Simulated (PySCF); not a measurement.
# C5H8BNS at 2 levels of theory: results, times and hardware

C5H8BNS (SMILES Cc1ccc(BN)s1) has 16 atoms, and is taken here as neutral and with spin multiplicity 1. An NMR calculation at the PBE0/pcSseg-1 level (183 basis functions) took 32 s in PySCF, on 1 thread of an Arm Neoverse V1. Every run below took under a minute.

Neighbour distances include: C–S 1.73 to 1.75 Å, C–C 1.36 to 1.49 Å, B–N 1.38 Å, B–C 1.55 Å. NMR calculations, run with PySCF 2.14.0 (with in-house routines). Settings: density fitting.
- PBE0 (pcSseg-1, 183 functions; also field gradients and fields on a grid): 32 s on 1 thread of an Arm Neoverse V1; mean C shielding 65.9 ppm, mean H shielding 27.24 ppm, HOMO–LUMO gap 5.59 eV
- mPW1PW91 (6-31G, 92 functions): 33 s on 1 thread of an Intel Xeon at 2.7 GHz; mean C shielding 86.5 ppm, mean H shielding 28.58 ppm, HOMO–LUMO gap 5.69 eV

No cost ratio is given, since the runs differ in hardware and settings.

Times are wall-clock times, each measured once on a shared host, where other jobs can slow it. The results hold for the settings shown, and need not be converged.
